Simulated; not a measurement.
# CaSnAs2: results and run times by method

The system is a crystal of composition CaSnAs2. A run at the HSE06 level (4 atoms, 4×4×4 k mesh) finished in 56 s, on 4 threads of an Arm Neoverse V1. Every run below took under a minute.

Cell: 4 atoms, space group R3m, edges of 8.146 Å, angles of 31.3°, 32.47 Å³ per atom. Single points with forces and stress, computed with an electronic-structure code. Settings: plane waves to 420 eV with PAW; no spin polarisation. Each run used 4 threads of an Arm Neoverse V1.

| Method | k mesh | Gap (eV) | Pressure (GPa) | Largest force (eV/Å) | Wall time | Notes |
| --- | --- | --- | --- | --- | --- | --- |
| PBE | 6×6×6 | none | 1.1 | 0.245 | 6.0 s | also fields on a grid |
| HSE06 | 4×4×4 | none | 0.2 | 0.149 | 56 s |  |

No ratio is drawn from the two times, since the runs differ in settings.

The HSE06 run was launched with `dft run input.yaml --threads 4 --pin off --max-ram 3686MiB --backend cpu --events-out ev --progress --plain --runs-dir out`.

Each time is the wall time of a single run on a shared host, where other jobs can slow it. The program was a development build of December 2026, and later builds may differ in speed. Results belong to these settings; their convergence is not shown here.
